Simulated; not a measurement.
# How long does CCSDT(Q) take for MgH2?

MgH2 has 3 atoms, and is taken here as neutral and with spin multiplicity 5, which need not be its ground state. A run at the CCSDT(Q)/cc-pVQZ level (119 basis functions) took 30 s, on one NVIDIA H100 GPU and 2 threads of an AMD EPYC 7R13 (Zen 3). Every run below took under a minute.

Neighbour distances: Mg–H 2.00 Å. Single points, computed with an electronic-structure code. Settings: cc-pVQZ (119 functions); unrestricted.

| Method | Energy (hartree) | Correlation energy (hartree) | Wall time | Hardware | Notes |
| --- | --- | --- | --- | --- | --- |
| PBE | −200.67608 | – | 13 s | 1 × NVIDIA H100 + 2 threads, AMD EPYC 7R13 (Zen 3) |  |
| B97M-V | −200.74370 | – | 7.0 s | 1 × NVIDIA H100 + 2 threads, AMD EPYC 7R13 (Zen 3) |  |
| r²SCAN | −200.77999 | – | 9.0 s | 1 × NVIDIA H100 + 2 threads, AMD EPYC 7R13 (Zen 3) |  |
| HF | −200.34689 | – | 1.0 s | 1 thread, AMD EPYC 7R13 (Zen 3) |  |
| B3LYP | −200.81243 | – | 7.5 s | 1 × NVIDIA H100 + 2 threads, AMD EPYC 7R13 (Zen 3) |  |
| PBE0 | −200.69640 | – | 8.5 s | 1 × NVIDIA H100 + 2 threads, AMD EPYC 7R13 (Zen 3) |  |
| ωB97M-V | −200.75766 | – | 6.0 s | 1 × NVIDIA H100 + 2 threads, AMD EPYC 7R13 (Zen 3) |  |
| B2PLYP | −200.66875 | – | 6.5 s | 1 × NVIDIA H100 + 2 threads, AMD EPYC 7R13 (Zen 3) | 5 frozen orbitals |
| RPA@PBE | −200.43418 | −0.09570 | 7.0 s | 1 × NVIDIA H100 + 2 threads, AMD EPYC 7R13 (Zen 3) | 5 frozen orbitals |
| CCSD(T) | −200.36757 | −0.02067 | 25 s | 1 × NVIDIA H100 + 2 threads, AMD EPYC 7R13 (Zen 3) | 5 frozen orbitals |
| CCSDT(Q) | −200.36773 | −0.02083 | 30 s | 1 × NVIDIA H100 + 2 threads, AMD EPYC 7R13 (Zen 3) | 5 frozen orbitals |

No ratio to PBE is drawn for the higher levels, because of searches for a lower state. CCSDT(Q) lies 0.16 millihartree below CCSD(T). A busy host probably lengthened several of these runs.

The CCSDT(Q) run was launched with `dft run in.yaml --threads 2 --pin off --events-out ev --progress --plain --max-ram 24576MiB --backend cuda --devices 0, --max-vram 18GiB`.

Times are wall-clock times, each measured once on a host shared with other jobs, which makes it rough. Other jobs may have used the GPU too. The program was a development build of December 2026, and later builds may differ in speed. Unless noted, its times include a search for a lower state from other starts. The results hold for the settings shown, and need not be converged.
